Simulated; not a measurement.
# C2HFLi at 3 levels of theory: results, times and hardware

C2HFLi (SMILES C#[C][Li-][F]) has 5 atoms, and is taken here with a charge of −1 and with spin multiplicity 1. A run at the CCSD(T)/def2-TZVPPD level (153 basis functions) needed 11 s, on 1 thread of an Arm Neoverse V1. Every run below took under a minute.

Neighbour distances: C–C 1.24 Å, Li–F 1.67 Å, Li–C 2.04 Å, C–H 1.07 Å. Single points, run with an electronic-structure code. Each run used 1 thread of an Arm Neoverse V1.

| Method | Basis | Energy (hartree) | Correlation energy (hartree) | HOMO–LUMO gap (eV) | Wall time | Notes |
| --- | --- | --- | --- | --- | --- | --- |
| PBE0 | def2-TZVPD (140 functions) | −184.08280 | – | 6.08 | 3.9 s | also forces |
| CCSD(T) | def2-TZVPPD (153 functions) | −183.97171 | −0.66351 | – | 11 s | 3 frozen orbitals |

No ratio is drawn from the two times, since the runs differ in settings.

Another geometry was used too. Neighbour distances: C–C 1.21 Å, Li–F 1.63 Å, Li–C 1.96 Å, C–H 1.07 Å. Single point, run with an electronic-structure code. Settings: def2-SVPD (83 functions); no search from other starts. r²SCAN-D4 took 1.6 s on 1 thread of an Arm Neoverse V1. Result: energy −183.99059 hartree.

The CCSD(T)/def2-TZVPPD run was launched with `dft run input.yaml --threads 1 --pin off --max-ram 2610MiB --events-out events.jsonl --progress --plain --runs-dir runs`.

Times are wall-clock times, each measured once on a host shared with other jobs, which makes it rough. The times of the program are those of a development build of December 2026. Unless noted, its times include a search for a lower state from other starts. Results belong to these settings; their convergence is not shown here.
